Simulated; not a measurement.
# MoAg6 at 7 levels of theory: results, times and hardware

MoAg6 has 7 atoms, and is taken here with a charge of +1 and with spin multiplicity 2. A run at the RPA@PBE/def2-TZVP level (280 basis functions) finished in 55 s, on 4 threads of an Intel Xeon Platinum 8488C (Sapphire Rapids), building on an earlier run.

Neighbour distances: Ag–Ag 2.73 to 2.91 Å, Mo–Ag 2.77 to 2.78 Å. Single points, computed with an electronic-structure code. Settings: def2-TZVP (280 functions); unrestricted; no search from other starts; core potential; started from an earlier run. Each run used 4 threads of an Intel Xeon Platinum 8488C (Sapphire Rapids).

| Method | Energy (hartree) | Correlation energy (hartree) | Wall time | Notes |
| --- | --- | --- | --- | --- |
| BLYP-D4 | −949.87819 | – | 34 s |  |
| PBE-D4 | −950.19391 | – | 44 s | also forces |
| r²SCAN-D4 | −950.40218 | – | 73 s |  |
| PBE0-D4 | −950.01534 | – | 47 s |  |
| PBE-QIDH | −949.13299 | – | 68 s | no frozen orbitals |
| MP2 | −947.39375 | −3.29474 | 42 s | no frozen orbitals |
| RPA@PBE | −948.24641 | −4.38036 | 55 s | no frozen orbitals |

No ratio to PBE-D4 is drawn for the higher levels, since the runs differ in settings. ⟨S²⟩ of the unrestricted determinant reaches 3.44, against 0.75 for a pure spin state.

The RPA@PBE run was launched with `dft run in.yaml --threads 4 --pin off --events-out ev --progress --plain --max-ram 4787MiB`.

Times are wall-clock times, each measured once on a shared host, where other jobs can slow it. The times of the program are those of a development build of December 2026. Results belong to these settings; their convergence is not shown here.
